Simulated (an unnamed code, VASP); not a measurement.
# Sr7CaTi8O24: results and run times by method

The system is a periodic cell of composition Sr7CaTi8O24. A run at the HSE06 level (40 atoms, 1×1×1 k mesh) needed 17 min in VASP, with 1 MPI rank on an Intel Xeon.

Cell: 40 atoms, edges of 7.772 Å, angles of 90°, 11.74 Å³ per atom. Single points with forces and stress, run with VASP 6.6.1. Settings: plane waves to 520 eV with PAW (Ca_sv, O, Sr_sv, Ti_sv); no spin polarisation.
- PBEsol (1×1×1 shifted mesh; symmetry off): 14 min with 1 MPI rank on an Intel Xeon (Emerald Rapids); gap 2.82 eV, pressure 0.8 GPa, largest force 0.156 eV/Å
- r²SCAN (1×1×1 mesh): 9.3 min with 1 MPI rank on an Intel Xeon; gap 2.49 eV, pressure 5.1 GPa, largest force 2.101 eV/Å
- HSE06 (1×1×1 mesh; PRECFOCK = Fast; also fields on a grid): 17 min with 1 MPI rank on an Intel Xeon; gap 3.60 eV, pressure 2.4 GPa, largest force 2.150 eV/Å

No ratio to PBEsol is drawn for r²SCAN or HSE06, since the runs differ in hardware and settings. The times of r²SCAN and HSE06 include a first step with PBE, which took 3.3 min and 3.0 min.

The cell is the same as above. Single points with forces, populations and analysis of states, computed with the unnamed code. Settings: a 1×1×1 k mesh; no spin polarisation. Hardware for each run: one NVIDIA GB300 GPU and 8 threads of an Arm Neoverse V2.
- r²SCAN (plane waves to 500 eV with PAW): gap 2.48 eV, largest force 2.227 eV/Å
- HSE06 (plane waves to 420 eV with PAW): gap 3.59 eV, largest force 2.182 eV/Å

The forces show that the atoms are well away from equilibrium.

Each step of the HSE06 (VASP) run was launched with `mpirun -np 1 vasp_gam > vasp.out`.

Each time is the wall time of a single run on a shared host, where other jobs can slow it. The unnamed code was a development build of December 2026. Gaps are read on the k mesh, which can miss the band edges. The 1×1×1 mesh is coarse, and a denser one would cost more. The results hold for the settings shown, and need not be converged.
